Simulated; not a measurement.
# CuNH3: results and run times by method

CuNH3 (SMILES N.[Cu+]) has 5 atoms, and is taken here with a charge of +1 and with spin multiplicity 1. A run at the CCSD(T)/def2-TZVPPD level (155 basis functions) took 8.5 s, on 2 threads of an Arm Neoverse V1.

Neighbour distances: N–H 1.02 Å. No bond of normal length joins Cu and NH3, which come within 2.91 Å. Single points, computed with an electronic-structure code. Settings: def2-TZVPPD (155 functions). Each run used 2 threads of an Arm Neoverse V1.
- PBE-D4: 1.4 s; energy −1696.51562 hartree
- r²SCAN-D4: 2.5 s; energy −1696.77668 hartree
- B3LYP-D4: 2.0 s; energy −1696.89055 hartree
- PBE0-D4: 1.8 s; energy −1696.52671 hartree, HOMO–LUMO gap 4.79 eV
- ωB97M-V: 6.5 s; energy −1696.72037 hartree
- CCSD(T) (10 frozen orbitals): 8.5 s; energy −1695.61440 hartree, correlation energy −0.66694 hartree

With matching settings and hardware, r²SCAN-D4 took about 1.9 times as long as PBE-D4, ωB97M-V about 4.8 times and CCSD(T) about 6.3 times.

The CCSD(T) run was launched with `dft run in.yaml --threads 2 --pin off --events-out ev --progress --plain --max-ram 5222MiB`.

Times are wall-clock times, each measured once on a shared host, where other jobs can slow it. The program was a development build of December 2026, and later builds may differ in speed. Unless noted, its times include a search for a lower state from other starts. Results belong to these settings; their convergence is not shown here.
